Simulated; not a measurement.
# The cost of calculations on GeHSCl2

GeHSCl2 (SMILES [SH][Ge]([Cl])[Cl]) has 5 atoms, and is taken here as neutral and with spin multiplicity 2. A run at the CCSD(T)/def2-TZVPP level (188 basis functions) needed 4.1 min, on 4 threads of an Arm Neoverse V1.

Neighbour distances: Ge–Cl 2.15 to 2.17 Å, Ge–S 2.23 Å, S–H 1.35 Å. Single points, run with an electronic-structure code. Settings: unrestricted. Hardware for each run: 4 threads of an Arm Neoverse V1.

| Method | Basis | Energy (hartree) | Correlation energy (hartree) | Dipole (D) | Wall time | Notes |
| --- | --- | --- | --- | --- | --- | --- |
| BLYP-D4 | def2-TZVPP (188 functions) | −3396.39473 | – | – | 3.3 s |  |
| revPBE-D4 | def2-TZVPP (188 functions) | −3395.94522 | – | – | 2.8 s |  |
| B97M-V | def2-TZVPP (188 functions) | −3395.59927 | – | – | 12 s |  |
| r²SCAN-D4 | def2-TZVPP (188 functions) | −3396.23734 | – | 1.83 | 9.0 s | also forces |
| HSE06-D4 | def2-TZVPP (188 functions) | −3395.61133 | – | – | 6.0 s |  |
| PBE0-D4 | def2-TZVPP (188 functions) | −3395.63306 | – | – | 5.5 s |  |
| r²SCAN0-D4 | def2-TZVPP (188 functions) | −3396.20561 | – | – | 11 s |  |
| B2PLYP | def2-TZVPP (188 functions) | −3395.57264 | – | – | 7.0 s | 24 frozen orbitals |
| MP2 | def2-QZVPP (329 functions) | −3393.78933 | −1.09334 | – | 20 s | 24 frozen orbitals |
| RPA@PBE | def2-TZVPP (188 functions) | −3393.80974 | −1.26476 | – | 5.0 s | 24 frozen orbitals |
| CCSD(T) | def2-TZVPP (188 functions) | −3393.47553 | −0.85804 | – | 4.1 min | 24 frozen orbitals |

No ratio to BLYP-D4/def2-TZVPP is drawn for the higher levels, because of different settings or searches for a lower state.

The CCSD(T)/def2-TZVPP run was launched with `dft run in.yaml --threads 4 --pin off --events-out ev --progress --plain --max-ram 10444MiB`.

Times are wall-clock times, each measured once on a host shared with other jobs, which makes it rough. The program was a development build of December 2026, and later builds may differ in speed. Unless noted, its times include a search for a lower state from other starts. The results hold for the settings shown, and need not be converged.
